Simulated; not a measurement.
The cost of calculations on C2H5Si2

C2H5Si2 has 9 atoms, and is taken here with a charge of +1 and with spin multiplicity 1. A run at the CCSD(T)/def2-TZVPP level (216 basis functions) needed 40 s, on 2 threads of an Intel Xeon 6975P-C (Granite Rapids). Every run below took under a minute.

Neighbour distances: Si–C 1.80 to 2.10 Å, C–C 1.34 Å, Si–H 1.48 Å, C–H 1.09 to 1.14 Å. Single points, computed with an electronic-structure code. Settings: def2-TZVPP (216 functions). Each run used 2 threads of an Intel Xeon 6975P-C (Granite Rapids).

Method     Energy (hartree)  Correlation energy (hartree)  HOMO–LUMO gap (eV)  Wall time  Notes
PBE-D4     −657.49045        –                             –                   2.6 s
r²SCAN-D4  −657.78459        –                             –                   4.4 s
B3LYP-D4   −657.94913        –                             –                   3.2 s
PBE0-D4    −657.55250        –                             5.37                4.1 s
ωB97M-V    −657.81698        –                             –                   8.5 s
CCSD(T)    −656.82215        −0.59021                      –                   40 s       12 frozen orbitals

At the same numerical settings on the same kind of machine, r²SCAN-D4 took about 1.7 times as long as PBE-D4, ωB97M-V about 3.3 times and CCSD(T) about 16 times.

The CCSD(T) run was launched with:
    dft run in.yaml --threads 2 --pin off --events-out ev --progress --plain --max-ram 4352MiB

Times are wall-clock times, each measured once on a host shared with other jobs, which makes it rough. The times of the program are those of a development build of December 2026. Unless noted, its times include a search for a lower state from other starts. The results hold for the settings shown, and need not be converged.
